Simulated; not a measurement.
# How long does r²SCAN take for InSiNH5O?

InSiNH5O has 9 atoms, and is taken here with a charge of −1 and with spin multiplicity 1. A run at the r²SCAN-D3(BJ)/def2-TZVPP level (224 basis functions) took 4.3 s, on 4 threads of an Arm Neoverse V1.

Neighbour distances include: In–O 2.01 Å, In–N 2.07 Å, Si–O 1.62 Å, Si–H 1.49 Å. Single points with forces, computed with an electronic-structure code. Settings: core potential. Each one ran with 4 threads of an Arm Neoverse V1.
- PBE-D3(BJ) (def2-TZVPD, 221 functions): 15 s; energy −612.49909 hartree
- r²SCAN-D3(BJ) (def2-TZVPP, 224 functions): 4.3 s; energy −612.76691 hartree

No ratio is drawn from the two times, since the runs differ in settings.

The r²SCAN-D3(BJ)/def2-TZVPP run was launched with `dft run in.yaml --threads 4 --pin off --events-out ev --progress --plain --max-ram 10444MiB`.

Times are wall-clock times, each measured once on a host shared with other jobs, which makes it rough. The times of the program are those of a development build of December 2026. Unless noted, its times include a search for a lower state from other starts. The results hold for the settings shown, and need not be converged.
